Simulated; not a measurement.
# What HF and r²SCAN cost for BSiN2H7

BSiN2H7 (SMILES BN(N)[SiH3]) has 11 atoms, and is taken here as neutral and with spin multiplicity 1. A run at the r²SCAN-D4/def2-SVP level (95 basis functions) finished in 1.6 s, on 2 threads of an Arm Neoverse V2. Every run below took under ten seconds.

Neighbour distances include: Si–N 1.75 Å, N–N 1.44 Å, B–N 1.38 Å, Si–H 1.46 Å. Single points, computed with an electronic-structure code. Each one ran with 2 threads of an Arm Neoverse V2.
- r²SCAN-D4 (def2-SVP, 95 functions; no search from other starts): 1.6 s; energy −427.74369 hartree, HOMO–LUMO gap 5.63 eV
- HF (STO-3G, 31 functions): 0.14 s; energy −421.55550 hartree

No cost ratio is given, since the runs differ in settings.

The r²SCAN-D4/def2-SVP run was launched with `dft run input.yaml --threads 2 --pin off --max-ram 4350MiB --events-out events.jsonl --progress --plain --runs-dir runs`.

Each time is the wall time of a single run on a host shared with other jobs, which makes it rough. The program was a development build of December 2026, and later builds may differ in speed. Unless noted, its times include a search for a lower state from other starts. Results belong to these settings; their convergence is not shown here.
